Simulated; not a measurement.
C8H7ClO at 11 levels of theory: results, times and hardware

C8H7ClO (SMILES Cc1ccc(C(=O)Cl)cc1) has 17 atoms, and is taken here as neutral and with spin multiplicity 1. A run at the CCSD(T)/def2-TZVPP level (419 basis functions) took 44 s, on one NVIDIA H100 GPU and 2 threads of an AMD EPYC 7R13 (Zen 3). Every run below took under a minute.

Neighbour distances: C–Cl 1.79 Å, C–O 1.19 Å, C–C 1.38 to 1.50 Å, C–H 1.08 to 1.09 Å. Single points, computed with an electronic-structure code. Hardware for each run: one NVIDIA H100 GPU and 2 threads of an AMD EPYC 7R13 (Zen 3).

Method     Basis                       Energy (hartree)  Correlation energy (hartree)  HOMO–LUMO gap (eV)  Dipole (D)  Wall time  Notes
LDA        def2-TZVPP (419 functions)  −839.81001        –                             3.80                –           4.7 s
BLYP-D4    def2-TZVPP (419 functions)  −844.56491        –                             3.83                –           16 s
B97M-V     def2-TZVPP (419 functions)  −844.54883        –                             4.23                –           4.0 s
r²SCAN-D4  def2-TZVPP (419 functions)  −844.42791        –                             4.16                4.68        10 s       also forces
HSE06-D4   def2-TZVPP (419 functions)  −844.05048        –                             4.92                –           4.6 s
LC-ωPBE    def2-TZVPP (419 functions)  −844.25934        –                             10.18               –           3.2 s
PBE0-D4    def2-TZVPP (419 functions)  −844.07988        –                             5.68                –           3.6 s
PBE-QIDH   def2-TZVPP (419 functions)  −843.91512        –                             –                   –           6.5 s      14 frozen orbitals
MP2        def2-QZVPP (793 functions)  −843.38077        −1.80083                      –                   –           14 s       14 frozen orbitals
RPA@PBE    def2-TZVPP (419 functions)  −844.10262        −2.65136                      –                   –           5.0 s      14 frozen orbitals
CCSD(T)    def2-TZVPP (419 functions)  −843.36093        −1.80951                      –                   –           44 s       14 frozen orbitals

No ratio to LDA/def2-TZVPP is drawn for the higher levels, because of different settings or a GPU on a shared host.

The CCSD(T)/def2-TZVPP run was launched with:
    dft run in.yaml --threads 2 --pin off --events-out ev --progress --plain --max-ram 32768MiB --backend cuda --devices 0, --max-vram 18GiB

Times are wall-clock times, each measured once on a shared host, where other jobs can slow it. Other jobs may have used the GPU too. The program was a development build of December 2026, and later builds may differ in speed. Unless noted, its times include a search for a lower state from other starts. Results belong to these settings; their convergence is not shown here.
